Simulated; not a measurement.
The cost of calculations on C2H8B2F2

C2H8B2F2 (SMILES C[BH-]1[F+][BH-](C)[F+]1) has 14 atoms, and is taken here as neutral and with spin multiplicity 1. A run at the CCSD(T)/def2-TZVPP level (298 basis functions) took 8.6 s, on one NVIDIA H100 GPU and 2 threads of an AMD EPYC 7R13 (Zen 3). Every run below took under ten seconds.

Neighbour distances: B–F 1.55 Å, B–C 1.56 Å, C–H 1.09 Å, B–H 1.19 Å. Single points, computed with an electronic-structure code. Hardware for each run: one NVIDIA H100 GPU and 2 threads of an AMD EPYC 7R13 (Zen 3).

Method     Basis                        Energy (hartree)  Correlation energy (hartree)  HOMO–LUMO gap (eV)  Dipole (D)  Wall time  Notes
BLYP-D4    def2-TZVPP (298 functions)   −330.56534        –                             7.06                –           2.5 s
revPBE-D4  def2-TZVPP (298 functions)   −330.55611        –                             7.06                –           2.1 s
B97M-V     def2-TZVPP (298 functions)   −330.60239        –                             7.82                –           2.7 s
r²SCAN-D4  def2-TZVPP (298 functions)   −330.48321        –                             7.88                0.82        2.5 s      also forces
HSE06-D4   def2-TZVPP (298 functions)   −330.27048        –                             8.75                –           2.5 s
LC-ωPBE    def2-TZVPP (298 functions)   −330.45534        –                             14.60               –           2.2 s
PBE0-D4    def2-TZVPP (298 functions)   −330.28846        –                             9.53                –           2.2 s
PBE-QIDH   def2-TZVPP (298 functions)   −330.24565        –                             –                   –           2.9 s      6 frozen orbitals
MP2        cc-pV(Q+d)Z (570 functions)  −330.05101        −1.16805                      –                   –           5.5 s      6 frozen orbitals
RPA@PBE    def2-TZVPP (298 functions)   −330.56771        −1.75965                      –                   –           4.4 s      6 frozen orbitals
CCSD(T)    def2-TZVPP (298 functions)   −330.03824        −1.16512                      –                   –           8.6 s      6 frozen orbitals

No ratio to BLYP-D4/def2-TZVPP is drawn for the higher levels, because of different settings or a GPU on a shared host.

The CCSD(T)/def2-TZVPP run was launched with:
    dft run in.yaml --threads 2 --pin off --events-out ev --progress --plain --max-ram 22528MiB --backend cuda --devices 0, --max-vram 18GiB

Times are wall-clock times, each measured once on a shared host, where other jobs can slow it. Other jobs may have used the GPU too. The times of the program are those of a development build of December 2026. Unless noted, its times include a search for a lower state from other starts. The results hold for the settings shown, and need not be converged.
